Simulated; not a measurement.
# What PBE and r²SCAN cost for CsCu3S2

The system is a crystal of composition CsCu3S2. A relaxation of cell and atoms at the r²SCAN level (6 atoms, 6×6×4 k mesh) needed 2.3 min, on 1 thread of an Arm Neoverse V1. Every run below took under five minutes.

Starting cell: 6 atoms, space group P-3m1, edges of 5.427, 5.427 and 6.707 Å, angles of 90°, 90° and 120°, 28.51 Å³ per atom. Relaxations of cell and atoms, computed with an electronic-structure code. Settings: a 6×6×4 k mesh; no spin polarisation.
- PBE (plane waves to 420 eV with PAW): 90 s on 1 thread of an Intel Xeon at 2.5 GHz (Skylake/Cascade Lake); relaxed volume 28.66 Å³/atom, gap 1.74 eV
- r²SCAN (plane waves to 500 eV with PAW): 2.3 min on 1 thread of an Arm Neoverse V1; relaxed volume 27.28 Å³/atom, gap 1.77 eV

No cost ratio is given, since the runs differ in hardware and settings.

The r²SCAN run was launched with `dft run input.yaml --threads 1 --pin off --max-ram 2560MiB --backend cpu --events-out ev --progress --plain --runs-dir out`.

Each time is the wall time of a single run on a host shared with other jobs, which makes it rough. The program was a development build of December 2026, and later builds may differ in speed. Gaps are read on the k mesh, which can miss the band edges. Results belong to these settings; their convergence is not shown here.
